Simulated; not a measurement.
# Ga8Sb8H22: results and run times by method

Ga8Sb8H22 has 38 atoms, and is taken here with a charge of −1 and with spin multiplicity 2. A run at the PBE0-D4/def2-TZVP level (916 basis functions) finished in 29 s, on one NVIDIA H100 GPU and 4 threads of an AMD EPYC 7R13 (Zen 3).

Neighbour distances: Ga–Sb 2.65 to 2.72 Å, Sb–H 1.70 Å, Ga–H 1.56 to 1.57 Å. Single points, computed with an electronic-structure code. Settings: def2-TZVP (916 functions); unrestricted; no search from other starts; density fitting; core potential. Each one ran with one NVIDIA H100 GPU and 4 threads of an AMD EPYC 7R13 (Zen 3).
- PBE-D4 (started from an earlier run): 35 s; energy −17332.15414 hartree
- PBE0-D4: 29 s; energy −17332.58596 hartree

No cost ratio is given, since the runs differ in settings. The highest filled level lies above zero in at least one run, where the extra charge is then held only by the finite basis.

The PBE0-D4 run was launched with `dft run in.yaml --threads 4 --pin off --events-out ev --progress --plain --max-ram 66560MiB --backend cuda --devices 0, --max-vram 37GiB`.

Times are wall-clock times, each measured once on a shared host, where other jobs can slow it. Other jobs may have used the GPU too. The program was a development build of December 2026, and later builds may differ in speed. Results belong to these settings; their convergence is not shown here.
